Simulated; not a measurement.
What LDA and CCSD(T) cost for C6H5F3Hf

C6H5F3Hf (SMILES [F][Hf]([F])([F])[c]1ccccc1) has 15 atoms, and is taken here as neutral and with spin multiplicity 1. A run at the CCSD(T)/def2-TZVPP level (405 basis functions) took 51 s, on one NVIDIA H100 GPU and 4 threads of an AMD EPYC 7R13 (Zen 3). Every run below took under a minute.

Neighbour distances: Hf–F 1.90 Å, Hf–C 2.20 Å, C–C 1.39 to 1.40 Å, C–H 1.08 to 1.09 Å. Single points, computed with an electronic-structure code. Settings: core potential. Each run used one NVIDIA H100 GPU and 4 threads of an AMD EPYC 7R13 (Zen 3).

Method     Basis                       Energy (hartree)  Correlation energy (hartree)  HOMO–LUMO gap (eV)  Dipole (D)  Wall time  Notes
LDA        def2-TZVPP (405 functions)  −575.54653        –                             4.26                –           2.5 s
revPBE-D4  def2-TZVPP (405 functions)  −579.61712        –                             4.34                –           3.0 s
B97M-V     def2-TZVPP (405 functions)  −579.60706        –                             4.63                –           4.1 s
r²SCAN-D4  def2-TZVPP (405 functions)  −579.46434        –                             4.64                1.92        4.4 s      also forces
HSE06-D4   def2-TZVPP (405 functions)  −579.09511        –                             5.35                –           4.7 s
LC-ωPBE    def2-TZVPP (405 functions)  −579.36870        –                             10.73               –           7.5 s
PBE0-D4    def2-TZVPP (405 functions)  −579.12213        –                             6.11                –           5.5 s
PBE-QIDH   def2-TZVPP (405 functions)  −578.95590        –                             –                   –           7.5 s      9 frozen orbitals
MP2        def2-QZVPP (744 functions)  −578.62285        −2.18941                      –                   –           11 s       9 frozen orbitals
RPA@PBE    def2-TZVPP (405 functions)  −579.33969        −3.05436                      –                   –           9.0 s      9 frozen orbitals
CCSD(T)    def2-TZVPP (405 functions)  −578.51538        −2.10571                      –                   –           51 s       9 frozen orbitals

No ratio to LDA/def2-TZVPP is drawn for the higher levels, because of different settings or a GPU on a shared host.

The CCSD(T)/def2-TZVPP run was launched with:
    dft run in.yaml --threads 4 --pin off --events-out ev --progress --plain --max-ram 66560MiB --backend cuda --devices 0, --max-vram 37GiB

Times are wall-clock times, each measured once on a host shared with other jobs, which makes it rough. Other jobs may have used the GPU too. The times of the program are those of a development build of December 2026. Unless noted, its times include a search for a lower state from other starts. Results belong to these settings; their convergence is not shown here.
